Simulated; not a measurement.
Timings for Sr2Ca3PbGe2: PBE and r²SCAN

The system is a crystal of composition Sr2Ca3PbGe2. A run at the r²SCAN level (8 atoms, 8×8×4 k mesh) finished in 4.4 min, on 1 thread of an Intel Xeon 6975P-C (Granite Rapids). Every run below took under five minutes.

Cell: 8 atoms, space group C2/m, edges of 5.576, 5.576 and 10.433 Å, angles of 99°, 99° and 56.3°, 33.18 Å³ per atom. Single points with forces, stress, bands on a path, DOS, Bader charges, populations and fields on a grid, run with an electronic-structure code. Settings: an 8×8×4 k mesh; no spin polarisation. Hardware for each run: 1 thread of an Intel Xeon 6975P-C (Granite Rapids).

Method  Basis        Gap (eV)  Pressure (GPa)  Largest force (eV/Å)  Wall time
PBE     PAW, 420 eV  none      0.0             0.009                 2.9 min
r²SCAN  PAW, 500 eV  none      −0.6            0.092                 4.4 min

No cost ratio is given, since the runs differ in settings.

The r²SCAN run was launched with:
    dft run input.yaml --threads 1 --pin off --max-ram 2560MiB --backend cpu --events-out ev --progress --plain --runs-dir out

Each time is the wall time of a single run on a shared host, where other jobs can slow it. The times of the program are those of a development build of December 2026. The results hold for the settings shown, and need not be converged.
